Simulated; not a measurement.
# PNHF: results and run times by method

PNHF (SMILES [NH][P-]F) has 4 atoms, and is taken here with a charge of −1 and with spin multiplicity 2. A run at the CCSD(T)/def2-SVPD level (75 basis functions) took 5.1 s, on 1 thread of an AMD EPYC 9R45 (Zen 5). Every run below took under ten seconds.

Neighbour distances: P–F 1.79 Å, P–N 1.61 Å, N–H 1.03 Å. Single points, computed with an electronic-structure code. Settings: unrestricted. Each run used 1 thread of an AMD EPYC 9R45 (Zen 5).

| Method | Basis | Energy (hartree) | Correlation energy (hartree) | Wall time | Notes |
| --- | --- | --- | --- | --- | --- |
| PBE0 | def2-TZVPD (129 functions) | −496.37203 | – | 2.0 s | also forces |
| MP2 | def2-TZVPPD (142 functions) | −495.90945 | −0.61592 | 1.6 s | 7 frozen orbitals |
| CCSD(T) | def2-SVPD (75 functions) | −495.52158 | −0.53636 | 5.1 s | 7 frozen orbitals |

No ratio to PBE0/def2-TZVPD is drawn for MP2/def2-TZVPPD or CCSD(T)/def2-SVPD, since the runs differ in settings. The highest filled level lies above zero in at least one run, where the extra charge is then held only by the finite basis.

Another geometry was used too. Neighbour distances: P–F 1.71 Å, P–N 1.61 Å, N–H 1.01 Å. Single point, run with an electronic-structure code. Settings: def2-SVPD (75 functions); unrestricted; no search from other starts. r²SCAN-D4 took 1.1 s on 1 thread of an AMD EPYC 9R45 (Zen 5). Result: energy −496.25491 hartree.

The CCSD(T)/def2-SVPD run was launched with `dft run input.yaml --threads 1 --pin off --max-ram 2610MiB --events-out events.jsonl --progress --plain --runs-dir runs`.

Each time is the wall time of a single run on a host shared with other jobs, which makes it rough. The program was a development build of December 2026, and later builds may differ in speed. Unless noted, its times include a search for a lower state from other starts. Results belong to these settings; their convergence is not shown here.
